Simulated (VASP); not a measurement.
# LiNdS2: results and run times by method

The system is a crystal of composition LiNdS2. A run at the r²SCAN+U level (4 atoms, 5×5×4 k mesh) took 14 min in VASP, with 1 MPI rank on an Intel Xeon.

Cell: 4 atoms, space group P4/mmm, edges of 4.052, 4.052 and 5.508 Å, angles of 90°, 22.61 Å³ per atom. Single points with forces and stress, computed with VASP 6.6.1. Settings: a 5×5×4 k mesh.
- PBE+U (plane waves to 750 eV with PAW (Li_sv, Nd, S); U = 5 eV on Nd; no spin polarisation; also fields on a grid): 5.3 min with 1 MPI rank on an Intel Xeon Platinum 8559C (Emerald Rapids); no gap, pressure −1.9 GPa
- r²SCAN+U (plane waves to 830 eV with PAW (Li_sv, Nd, S); U = 1 eV on Nd; spin-polarised; also populations): 14 min with 1 MPI rank on an Intel Xeon; no gap, pressure −0.8 GPa, net moment 3.00 μB

No cost ratio is given, since the runs differ in hardware and settings. The time of r²SCAN+U includes a first step with PBE, which took 6.4 min.

Each step of the r²SCAN+U run was launched with `mpirun -np 1 vasp_std > vasp.out`.

Times are wall-clock times, each measured once on a host shared with other jobs, which makes it rough. Some runs may not have reached the lowest state. Results belong to these settings; their convergence is not shown here.
